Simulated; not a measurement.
# What PBE and HSE06 cost for Ge20Cl4

The system is a slab of composition Ge20Cl4. A run at the HSE06 level (24 atoms, 4×6×1 k mesh) took 19 min, on 8 threads of an Arm Neoverse V2.

Cell: 24 atoms, edges of 8.148, 4.074 and 31.000 Å, angles of 90°. Single points with fields on a grid, computed with an electronic-structure code. Settings: plane waves to 420 eV with PAW (an earlier set); no spin polarisation.
- PBE (6×10×1 mesh; also forces): 2.8 min on 4 threads of an Intel Xeon Platinum 8259CL (Cascade Lake); gap 0.33 eV, largest force 0.026 eV/Å
- HSE06 (4×6×1 mesh): 19 min on 8 threads of an Arm Neoverse V2; gap 1.00 eV

No ratio is drawn from the two times, since the runs differ in hardware and settings.

Another structure of this composition, at the start: 24 atoms, edges of 7.995, 3.998 and 30.757 Å, angles of 90°. Relaxation of the atoms, computed with an electronic-structure code. Settings: plane waves to 500 eV with PAW (an earlier set); a 4×8×1 k mesh; no spin polarisation. r²SCAN+rVV10 took 5.5 min on 4 threads of an Intel Xeon 6975P-C (Granite Rapids). Result: gap 0.88 eV.

The HSE06 run was launched with `dft run input.yaml --threads 8 --pin off --max-ram 22528MiB --backend cpu --events-out ev --progress --plain --runs-dir out`.

Times are wall-clock times, each measured once on a shared host, where other jobs can slow it. The program was a development build of December 2026, and later builds may differ in speed. Gaps lie between the cell's highest filled and lowest empty level on the k mesh. The results hold for the settings shown, and need not be converged.
